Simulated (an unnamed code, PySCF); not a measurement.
Timings for C2H6O: PBE, CCSD(T) and more

C2H6O has 9 atoms, and is taken here with a charge of +1 and with spin multiplicity 2. A run at the CCSD(T)/def2-TZVPP level (177 basis functions) needed 65 s in the unnamed code, on 4 threads of an Arm Neoverse V1.

Neighbour distances: C–O 1.40 Å, C–H 1.09 to 1.10 Å. Single points, computed with the unnamed code. Settings: unrestricted. Each one ran with 4 threads of an Arm Neoverse V1.

Method     Basis                       Energy (hartree)  Correlation energy (hartree)  Wall time  Notes
PBE-D4     def2-TZVPP (177 functions)  −154.53557        –                             1.8 s
r²SCAN-D4  def2-TZVPP (177 functions)  −154.63746        –                             2.6 s
B3LYP-D4   def2-TZVPP (177 functions)  −154.73450        –                             1.8 s
PBE0-D4    def2-TZVPP (177 functions)  −154.54425        –                             1.8 s
ωB97M-V    def2-TZVPP (177 functions)  −154.64119        –                             5.0 s
B2PLYP     def2-TZVPP (177 functions)  −154.58967        –                             3.0 s      3 frozen orbitals
MP2        def2-QZVPP (351 functions)  −154.38924        −0.57555                      14 s       3 frozen orbitals
CCSD(T)    def2-TZVPP (177 functions)  −154.40938        −0.60313                      65 s       3 frozen orbitals

No ratio to PBE-D4/def2-TZVPP is drawn for the higher levels, because of different settings or searches for a lower state.

Another geometry was used too. Neighbour distances: C–O 1.39 Å, C–H 1.10 to 1.11 Å. Single points, run with PySCF 2.14.0 (with in-house routines). Settings: ma-def2-TZVP (141 functions); unrestricted; density fitting. Each run used 1 thread of an AMD EPYC 7B13 (Zen 3).

Method         Energy (hartree)
r²SCAN-D3(BJ)  −154.64326
TPSSh-D3(BJ)   −154.74886

The CCSD(T)/def2-TZVPP run was launched with:
    dft run in.yaml --threads 4 --pin off --events-out ev --progress --plain --max-ram 10444MiB

Times are wall-clock times, each measured once on a shared host, where other jobs can slow it. The unnamed code was a development build of December 2026, and later builds may differ in speed. Unless noted, its times include a search for a lower state from other starts. The results hold for the settings shown, and need not be converged.
